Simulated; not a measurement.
# What PBE and PBE0 cost for AuPH3Cl

AuPH3Cl has 6 atoms, and is taken here with a charge of +1 and with spin multiplicity 2. A run at the PBE0-D4/def2-TZVP level (132 basis functions) took 5.5 s, on 4 threads of an Arm Neoverse V2, building on an earlier run.

Neighbour distances: Au–Cl 2.27 Å, Au–P 2.22 Å, P–H 1.42 Å. Single points, computed with an electronic-structure code. Settings: def2-TZVP (132 functions); unrestricted; no search from other starts; core potential; started from an earlier run. Each run used 4 threads of an Arm Neoverse V2.

| Method | Energy (hartree) | Wall time |
| --- | --- | --- |
| PBE-D4 | −938.53991 | 9.5 s |
| r²SCAN-D4 | −938.84729 | 13 s |
| PBE0-D4 | −938.55741 | 5.5 s |

No ratio to PBE-D4 is drawn for r²SCAN-D4 or PBE0-D4, because of a start from an earlier run.

The PBE0-D4 run was launched with `dft run in.yaml --threads 4 --pin off --events-out ev --progress --plain --max-ram 3916MiB`.

Times are wall-clock times, each measured once on a shared host, where other jobs can slow it. The times of the program are those of a development build of December 2026. Results belong to these settings; their convergence is not shown here.
